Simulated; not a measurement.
# How long does MP2 take for C4H3NS?

C4H3NS (SMILES N#CC=CC=S) has 9 atoms, and is taken here as neutral and with spin multiplicity 1. A run at the MP2/def2-TZVPP level (239 basis functions) finished in 6.3 s, on 2 threads of an Intel Xeon 6975P-C (Granite Rapids).

Neighbour distances: C–S 1.62 Å, C–N 1.16 Å, C–C 1.35 to 1.45 Å, C–H 1.09 to 1.10 Å. Single points, run with an electronic-structure code. Each run used 2 threads of an Intel Xeon 6975P-C (Granite Rapids).
- PBE0 (def2-TZVPD, 258 functions; also forces): 6.3 s; energy −606.81003 hartree, HOMO–LUMO gap 3.38 eV, dipole 3.08 D
- MP2 (def2-TZVPP, 239 functions; 10 frozen orbitals): 6.3 s; energy −606.20713 hartree, correlation energy −0.97499 hartree
- CCSD(T) (def2-SVP, 103 functions; 10 frozen orbitals): 6.9 s; energy −605.72644 hartree, correlation energy −0.86903 hartree

No ratio to PBE0/def2-TZVPD is drawn for MP2/def2-TZVPP or CCSD(T)/def2-SVP, since the runs differ in settings.

Another geometry was used too. Neighbour distances: C–S 1.63 Å, C–N 1.15 Å, C–C 1.35 to 1.43 Å, C–H 1.08 to 1.09 Å. Single point, run with an electronic-structure code. Settings: def2-SVP (103 functions); no search from other starts. r²SCAN-D4 took 0.96 s on 2 threads of an Intel Xeon 6975P-C (Granite Rapids). Result: energy −606.67389 hartree.

The MP2/def2-TZVPP run was launched with `dft run input.yaml --threads 2 --pin off --max-ram 4350MiB --events-out events.jsonl --progress --plain --runs-dir runs`.

Times are wall-clock times, each measured once on a shared host, where other jobs can slow it. The program was a development build of December 2026, and later builds may differ in speed. Unless noted, its times include a search for a lower state from other starts. Results belong to these settings; their convergence is not shown here.
